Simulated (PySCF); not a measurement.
# What OPBE and PBE0 cost for C4H4FNOS

C4H4FNOS (SMILES CSc1cc(F)on1) has 12 atoms, and is taken here as neutral and with spin multiplicity 1. An NMR calculation at the PBE0/pcSseg-1 level (163 basis functions) took 17 s in PySCF, on 1 thread of an Intel Xeon 6975P-C (Granite Rapids). Every run below took under a minute.

Neighbour distances include: C–S 1.73 to 1.81 Å, C–F 1.32 Å, N–O 1.36 Å, C–O 1.33 Å. NMR calculation with field gradients and fields on a grid, computed with PySCF 2.14.0 (with in-house routines). Settings: pcSseg-1 (163 functions); density fitting. PBE0 took 17 s on 1 thread of an Intel Xeon 6975P-C (Granite Rapids). Result: mean C shielding 72.8 ppm, mean H shielding 28.39 ppm, HOMO–LUMO gap 6.57 eV.

Another geometry was used too. Neighbour distances include: C–S 1.73 to 1.81 Å, C–F 1.31 Å, N–O 1.38 Å, C–O 1.32 Å. Single point, run with PySCF 2.14.0 (with in-house routines). Settings: 6-311G** (176 functions); density fitting; continuum solvent, benzene. OPBE took 7.8 s on 1 thread of an Intel Xeon 6975P-C (Granite Rapids). Result: energy −782.68708 hartree, HOMO–LUMO gap 4.65 eV, dipole 1.38 D.

Each time is the wall time of a single run on a shared host, where other jobs can slow it. Results belong to these settings; their convergence is not shown here.
